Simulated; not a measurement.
How long does PBE0 take for Cs3F3?

Cs3F3 has 6 atoms, and is taken here as neutral and with spin multiplicity 3, which need not be its ground state. A run at the PBE0-D4/def2-TZVP level (180 basis functions) needed 19 s, on 4 threads of an Arm Neoverse V2. Every run below took under a minute.

Neighbour distances: Cs–Cs 4.86 Å, Cs–F 2.62 Å. Single points, run with an electronic-structure code. Settings: def2-TZVP (180 functions); unrestricted; no search from other starts; core potential. Hardware for each run: 4 threads of an Arm Neoverse V2.

Method     Energy (hartree)  Wall time  Notes
PBE-D4     −359.96756        6.5 s      started from an earlier run
r²SCAN-D4  −360.12005        32 s       started from an earlier run
PBE0-D4    −359.90071        19 s

No ratio to PBE-D4 is drawn for r²SCAN-D4 or PBE0-D4, because of different settings or a start from an earlier run.

The PBE0-D4 run was launched with:
    dft run in.yaml --threads 4 --pin off --events-out ev --progress --plain --max-ram 3916MiB

Times are wall-clock times, each measured once on a host shared with other jobs, which makes it rough. The times of the program are those of a development build of December 2026. Results belong to these settings; their convergence is not shown here.
